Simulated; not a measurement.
# How long does CCSD(T) take for CuN2H4?

CuN2H4 has 7 atoms, and is taken here with a charge of +1 and with spin multiplicity 3, which need not be its ground state. A run at the CCSD(T)/def2-TZVPP level (182 basis functions) took 79 s, on 4 threads of an Intel Xeon 6975P-C (Granite Rapids), building on an earlier run.

Neighbour distances: Cu–N 1.77 Å, N–H 1.01 Å. Single points, computed with an electronic-structure code. Settings: unrestricted; no search from other starts; started from an earlier run. Each one ran with 4 threads of an Intel Xeon 6975P-C (Granite Rapids).
- PBE-D4 (def2-TZVP, 131 functions): 0.85 s; energy −1751.80672 hartree
- r²SCAN-D4 (def2-TZVP, 131 functions): 1.6 s; energy −1752.11579 hartree
- PBE0-D4 (def2-TZVP, 131 functions): 1.0 s; energy −1751.80593 hartree
- CCSD(T) (def2-TZVPP, 182 functions; 11 frozen orbitals): 79 s; energy −1750.83991 hartree, correlation energy −0.88420 hartree

No ratio to PBE-D4/def2-TZVP is drawn for r²SCAN-D4/def2-TZVP, PBE0-D4/def2-TZVP or CCSD(T)/def2-TZVPP, because of different settings or a start from an earlier run.

The CCSD(T)/def2-TZVPP run was launched with `dft run in.yaml --threads 4 --pin off --events-out ev --progress --plain --max-ram 3916MiB`.

Times are wall-clock times, each measured once on a host shared with other jobs, which makes it rough. The times of the program are those of a development build of December 2026. Results belong to these settings; their convergence is not shown here.
